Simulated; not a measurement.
# C2H3S: results and run times by method

C2H3S has 6 atoms, and is taken here with a charge of +1 and with spin multiplicity 1. A run at the CCSD(T)/def2-TZVPP level (146 basis functions) finished in 13 s, on 2 threads of an Intel Xeon Platinum 8375C (Ice Lake).

Neighbour distances: C–S 1.81 Å, C–C 1.27 Å, S–H 1.36 Å, C–H 1.08 Å. Single points, run with an electronic-structure code. Settings: def2-TZVPP (146 functions). Hardware for each run: 2 threads of an Intel Xeon Platinum 8375C (Ice Lake).
- PBE-D4: 1.3 s; energy −475.60312 hartree
- r²SCAN-D4: 2.5 s; energy −475.79593 hartree
- B3LYP-D4: 1.9 s; energy −475.89389 hartree
- PBE0-D4: 2.2 s; energy −475.63867 hartree, HOMO–LUMO gap 7.96 eV
- ωB97M-V: 4.9 s; energy −475.81377 hartree
- CCSD(T) (7 frozen orbitals): 13 s; energy −475.22404 hartree, correlation energy −0.52848 hartree

With matching settings and hardware, r²SCAN-D4 took about 1.9 times as long as PBE-D4, ωB97M-V about 3.7 times and CCSD(T) about 9.6 times.

The CCSD(T) run was launched with `dft run in.yaml --threads 2 --pin off --events-out ev --progress --plain --max-ram 4352MiB`.

Times are wall-clock times, each measured once on a host shared with other jobs, which makes it rough. The program was a development build of December 2026, and later builds may differ in speed. Unless noted, its times include a search for a lower state from other starts. Results belong to these settings; their convergence is not shown here.
